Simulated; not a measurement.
# How long does r²SCAN take for GaAlSiH4?

GaAlSiH4 has 7 atoms, and is taken here as neutral and with spin multiplicity 1. A run at the r²SCAN-D4/def2-SVP level (88 basis functions) took 6.3 s, on 1 thread of an Arm Neoverse N1. Every run below took under ten seconds.

Neighbour distances: Ga–Al 2.65 Å, Al–Si 2.44 Å, Al–H 1.62 to 1.76 Å. Single points, computed with an electronic-structure code. Each run used 1 thread of an Arm Neoverse N1.

| Method | Basis | Energy (hartree) | HOMO–LUMO gap (eV) | Wall time | Notes |
| --- | --- | --- | --- | --- | --- |
| r²SCAN-D4 | def2-SVP (88 functions) | −2458.53165 | 0.23 | 6.3 s | no search from other starts |
| HF | STO-3G (40 functions) | −2427.45761 | – | 2.7 s |  |

No cost ratio is given, since the runs differ in settings.

The r²SCAN-D4/def2-SVP run was launched with `dft run input.yaml --threads 1 --pin off --max-ram 2610MiB --events-out events.jsonl --progress --plain --runs-dir runs`.

Times are wall-clock times, each measured once on a host shared with other jobs, which makes it rough. The times of the program are those of a development build of December 2026. Unless noted, its times include a search for a lower state from other starts. Results belong to these settings; their convergence is not shown here.
